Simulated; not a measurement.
# How long does CCSD(T) take for C7H12O2?

C7H12O2 has 21 atoms, and is taken here with a charge of +1 and with spin multiplicity 2. A run at the CCSD(T)/def2-TZVPP level (447 basis functions) needed 5.2 min, on one NVIDIA H100 GPU and 4 threads of an AMD EPYC 7R13 (Zen 3).

Neighbour distances: C–O 1.20 to 1.43 Å, C–C 1.33 to 1.52 Å, C–H 1.08 to 1.10 Å. Single points, computed with an electronic-structure code. Settings: unrestricted. Hardware for each run: one NVIDIA H100 GPU and 4 threads of an AMD EPYC 7R13 (Zen 3).

| Method | Basis | Energy (hartree) | Correlation energy (hartree) | Wall time | Notes |
| --- | --- | --- | --- | --- | --- |
| PBE-D4 | def2-TZVPP (447 functions) | −423.73156 | – | 22 s |  |
| r²SCAN-D4 | def2-TZVPP (447 functions) | −424.00778 | – | 13 s |  |
| B3LYP-D4 | def2-TZVPP (447 functions) | −424.27045 | – | 17 s |  |
| PBE0-D4 | def2-TZVPP (447 functions) | −423.74918 | – | 13 s |  |
| ωB97M-V | def2-TZVPP (447 functions) | −424.04482 | – | 12 s |  |
| B2PLYP | def2-TZVPP (447 functions) | −423.87155 | – | 12 s | 9 frozen orbitals |
| MP2 | def2-QZVPP (873 functions) | −423.34733 | −1.67669 | 13 s | 9 frozen orbitals |
| CCSD(T) | def2-TZVPP (447 functions) | −423.35656 | −1.70507 | 5.2 min | 9 frozen orbitals |

No ratio to PBE-D4/def2-TZVPP is drawn for the higher levels, because of different settings or searches for a lower state.

The CCSD(T)/def2-TZVPP run was launched with `dft run in.yaml --threads 4 --pin off --events-out ev --progress --plain --max-ram 66560MiB --backend cuda --devices 0, --max-vram 37GiB`.

Each time is the wall time of a single run on a shared host, where other jobs can slow it. Other jobs may have used the GPU too. The program was a development build of December 2026, and later builds may differ in speed. Unless noted, its times include a search for a lower state from other starts. The results hold for the settings shown, and need not be converged.
